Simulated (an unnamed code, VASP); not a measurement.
# What r²SCAN cost for SiO2

The system is a periodic cell of composition SiO2. A run at the r²SCAN level (36 atoms, 1×1×1 k mesh) finished in 2.3 min in VASP, with 8 MPI ranks on an Intel Xeon Platinum 8488C (Sapphire Rapids).

Cell: 36 atoms, space group R32, edges of 8.040, 8.040 and 11.506 Å, angles of 69.5°, 69.5° and 60°, 16.37 Å³ per atom. Single point with forces, stress and fields on a grid, computed with the unnamed code. Settings: plane waves to 420 eV with PAW; a 2×2×2 k mesh; no spin polarisation; PBE. Result: gap 5.57 eV, pressure 0.0 GPa.

Another cell: 36 atoms, space group P1, edges of 10.568, 10.568 and 5.284 Å, angles of 97.6°, 15.92 Å³ per atom. Single point with forces and stress, run with VASP 6.6.1. Settings: plane waves to 640 eV with PAW (O, Si); a 1×1×1 k mesh; no spin polarisation; symmetry off. r²SCAN took 2.3 min with 8 MPI ranks on an Intel Xeon Platinum 8488C (Sapphire Rapids). Result: gap 5.85 eV, pressure 1.2 GPa, largest force 7.263 eV/Å.

The forces show that the atoms are well away from equilibrium.

The r²SCAN run was launched with `mpirun -np 8 vasp_std > vasp.out`.

Each time is the wall time of a single run on a shared host, where other jobs can slow it. The unnamed code was a development build of December 2026. Gaps are read on the k mesh, which can miss the band edges. The 1×1×1 mesh is coarse, and a denser one would cost more. The results hold for the settings shown, and need not be converged.
